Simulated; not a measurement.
# The cost of calculations on Ge3Te4

Ge3Te4 has 7 atoms, and is taken here as neutral and with spin multiplicity 1. A run at the MP2/def2-SVP level (200 basis functions) needed 13 s, on 4 threads of an Arm Neoverse V2, building on an earlier run. Every run below took under a minute.

Neighbour distances: Te–Te 2.72 to 2.95 Å, Ge–Te 2.54 to 3.06 Å, Ge–Ge 2.57 to 2.59 Å. Single points, run with an electronic-structure code. Settings: no search from other starts; core potential; started from an earlier run. Each run used 4 threads of an Arm Neoverse V2.

| Method | Basis | Energy (hartree) | Correlation energy (hartree) | HOMO–LUMO gap (eV) | Dipole (D) | Wall time | Notes |
| --- | --- | --- | --- | --- | --- | --- | --- |
| BLYP-D4 | def2-TZVP (344 functions) | −7303.32958 | – | 0.86 | – | 10 s |  |
| PBE-D4 | def2-TZVP (344 functions) | −7302.38351 | – | 0.89 | 2.16 | 11 s | also forces |
| r²SCAN-D4 | def2-TZVP (344 functions) | −7303.69882 | – | 1.07 | – | 20 s |  |
| BHLYP-D4 | def2-TZVP (344 functions) | −7303.01486 | – | 3.72 | – | 29 s |  |
| PBE0-D4 | def2-TZVP (344 functions) | −7302.57803 | – | 2.30 | – | 29 s |  |
| MP2 | def2-SVP (200 functions) | −7294.52999 | −1.14013 | – | – | 13 s | 43 frozen orbitals |

No ratio to PBE-D4/def2-TZVP is drawn for the higher levels, since the runs differ in settings.

The MP2/def2-SVP run was launched with `dft run in.yaml --threads 4 --pin off --events-out ev --progress --plain --max-ram 4787MiB`.

Each time is the wall time of a single run on a shared host, where other jobs can slow it. The times of the program are those of a development build of December 2026. Results belong to these settings; their convergence is not shown here.
